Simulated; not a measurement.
# The cost of calculations on C2H4BN

C2H4BN has 8 atoms, and is taken here with a charge of +1 and with spin multiplicity 2. A run at the CCSD(T)/def2-TZVPP level (180 basis functions) needed 8.5 min, on 2 threads of an Arm Neoverse V2. Every run below took under ten minutes.

Neighbour distances include: C–N 1.31 Å, C–C 1.23 Å, B–C 1.47 Å, N–H 1.01 Å. Single points, run with an electronic-structure code. Settings: unrestricted. Each one ran with 2 threads of an Arm Neoverse V2.

| Method | Basis | Energy (hartree) | Correlation energy (hartree) | Wall time | Notes |
| --- | --- | --- | --- | --- | --- |
| PBE-D4 | def2-TZVPP (180 functions) | −157.66258 | – | 6.0 s |  |
| r²SCAN-D4 | def2-TZVPP (180 functions) | −157.77665 | – | 9.0 s |  |
| B3LYP-D4 | def2-TZVPP (180 functions) | −157.88906 | – | 6.0 s |  |
| PBE0-D4 | def2-TZVPP (180 functions) | −157.67504 | – | 5.5 s |  |
| ωB97M-V | def2-TZVPP (180 functions) | −157.80045 | – | 24 s |  |
| B2PLYP | def2-TZVPP (180 functions) | −157.73143 | – | 9.0 s | 4 frozen orbitals |
| MP2 | def2-QZVPP (348 functions) | −157.48919 | −0.58203 | 30 s | 4 frozen orbitals |
| CCSD(T) | def2-TZVPP (180 functions) | −157.51365 | −0.61317 | 8.5 min | 4 frozen orbitals |

No ratio to PBE-D4/def2-TZVPP is drawn for the higher levels, because of different settings or searches for a lower state.

The CCSD(T)/def2-TZVPP run was launched with `dft run in.yaml --threads 2 --pin off --events-out ev --progress --plain --max-ram 4352MiB`.

Times are wall-clock times, each measured once on a host shared with other jobs, which makes it rough. The program was a development build of December 2026, and later builds may differ in speed. Unless noted, its times include a search for a lower state from other starts. The results hold for the settings shown, and need not be converged.
